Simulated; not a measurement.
# What PBE0 and CCSD(T) cost for AlGeSiH6

AlGeSiH6 (SMILES [SiH3][Al][GeH3]) has 9 atoms, and is taken here as neutral and with spin multiplicity 2. A run at the CCSD(T)/def2-SVP level (98 basis functions) took 16 s, on 2 threads of an Intel Xeon Platinum 8259CL (Cascade Lake). Every run below took under a minute.

Neighbour distances: Al–Ge 2.50 Å, Al–Si 2.48 Å, Ge–H 1.54 to 1.55 Å, Si–H 1.50 Å. Single points, run with an electronic-structure code. Settings: unrestricted. Hardware for each run: 2 threads of an Intel Xeon Platinum 8259CL (Cascade Lake).
- PBE0 (def2-TZVPD, 194 functions; also forces): 15 s; energy −2611.99296 hartree, dipole 0.67 D
- MP2 (def2-TZVPP, 216 functions; 19 frozen orbitals): 11 s; energy −2610.13537 hartree, correlation energy −0.44806 hartree
- CCSD(T) (def2-SVP, 98 functions; 19 frozen orbitals): 16 s; energy −2609.67888 hartree, correlation energy −0.44303 hartree

No ratio to PBE0/def2-TZVPD is drawn for MP2/def2-TZVPP or CCSD(T)/def2-SVP, since the runs differ in settings.

The CCSD(T)/def2-SVP run was launched with `dft run input.yaml --threads 2 --pin off --max-ram 4350MiB --events-out events.jsonl --progress --plain --runs-dir runs`.

Times are wall-clock times, each measured once on a shared host, where other jobs can slow it. The times of the program are those of a development build of December 2026. Unless noted, its times include a search for a lower state from other starts. Results belong to these settings; their convergence is not shown here.
